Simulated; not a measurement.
# Timings for Mg4Se: PBE and r²SCAN

The system is a crystal of composition Mg4Se. A run at the r²SCAN level (10 atoms, 12×12×2 k mesh) took 46 s, on 1 thread of an Intel Xeon Platinum 8488C (Sapphire Rapids). Every run below took under a minute.

Cell: 10 atoms, space group P-3m1, edges of 3.636, 3.636 and 21.220 Å, angles of 90°, 90° and 120°, 24.30 Å³ per atom. Single points with forces and stress, computed with an electronic-structure code. Settings: no spin polarisation. Each one ran with 1 thread of an Intel Xeon Platinum 8488C (Sapphire Rapids).

| Method | Basis | k mesh | Gap (eV) | Pressure (GPa) | Largest force (eV/Å) | Wall time |
| --- | --- | --- | --- | --- | --- | --- |
| PBE | PAW, 420 eV | 6×6×1 | none | 0.1 | 0.058 | 4.1 s |
| r²SCAN | PAW, 500 eV | 12×12×2 | none | −0.8 | 0.145 | 46 s |

No cost ratio is given, since the runs differ in settings.

The r²SCAN run was launched with `dft run input.yaml --threads 1 --pin off --max-ram 2560MiB --backend cpu --events-out ev --progress --plain --runs-dir out`.

Times are wall-clock times, each measured once on a host shared with other jobs, which makes it rough. The times of the program are those of a development build of December 2026. The results hold for the settings shown, and need not be converged.
